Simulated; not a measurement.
# CH2LiO at 6 levels of theory: results, times and hardware

CH2LiO has 5 atoms, and is taken here as neutral and with spin multiplicity 2. A run at the CCSD(T)/def2-TZVPP level (109 basis functions) finished in 17 s, on 2 threads of an Arm Neoverse V1. Every run below took under a minute.

Neighbour distances include: C–O 1.47 Å, Li–O 1.83 Å, Li–C 1.85 Å, O–H 0.96 Å. Single points, run with an electronic-structure code. Settings: def2-TZVPP (109 functions); unrestricted. Each one ran with 2 threads of an Arm Neoverse V1.

| Method | Energy (hartree) | Correlation energy (hartree) | Wall time | Notes |
| --- | --- | --- | --- | --- |
| PBE-D4 | −121.85602 | – | 1.6 s |  |
| r²SCAN-D4 | −121.94606 | – | 3.3 s |  |
| B3LYP-D4 | −122.02495 | – | 1.5 s |  |
| PBE0-D4 | −121.86186 | – | 1.6 s |  |
| ωB97M-V | −121.95925 | – | 7.0 s |  |
| CCSD(T) | −121.77667 | −0.46522 | 17 s | 2 frozen orbitals |

No ratio to PBE-D4 is drawn for the higher levels, because of different settings or searches for a lower state.

The CCSD(T) run was launched with `dft run in.yaml --threads 2 --pin off --events-out ev --progress --plain --max-ram 4352MiB`.

Times are wall-clock times, each measured once on a shared host, where other jobs can slow it. The times of the program are those of a development build of December 2026. Unless noted, its times include a search for a lower state from other starts. Results belong to these settings; their convergence is not shown here.
